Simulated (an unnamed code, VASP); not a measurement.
# The cost of calculations on TiSn7O16

The system is a periodic cell of composition TiSn7O16. A run at the HSE06 level (72 atoms, 1×1×1 shifted k mesh) finished in 29 s in the unnamed code, on one NVIDIA GB300 GPU and 8 threads of an Arm Neoverse V2.

Cell: 72 atoms, space group P1, edges of 9.490, 9.495 and 9.548 Å, angles of 90°, 11.95 Å³ per atom. Single point with forces, populations and analysis of states, computed with the unnamed code. Settings: plane waves to 420 eV with PAW; a 1×1×1 shifted k mesh; no spin polarisation; symmetry off. HSE06 took 29 s on one NVIDIA GB300 GPU and 8 threads of an Arm Neoverse V2. Result: gap 4.26 eV, largest force 0.158 eV/Å.

The cell is the same as above. Single point with forces and stress, run with VASP 6.6.1. Settings: plane waves to 700 eV with PAW (O, Sn_d, Ti_sv); a 1×1×1 shifted k mesh; no spin polarisation; symmetry off; PBEsol. Result: gap 2.45 eV, pressure 0.4 GPa, largest force 0.030 eV/Å.

The HSE06 run was launched with `dft run in.yaml --threads 8 --pin off --max-ram 118750MiB --runs-dir r --events-out ev --progress --plain --backend cuda --devices 0,`.

Times are wall-clock times, each measured once on a shared host, where other jobs can slow it. Other jobs may have used the GPU too. The times of the unnamed code are those of a development build of December 2026. Gaps are read on the k mesh, which can miss the band edges. The results hold for the settings shown, and need not be converged.
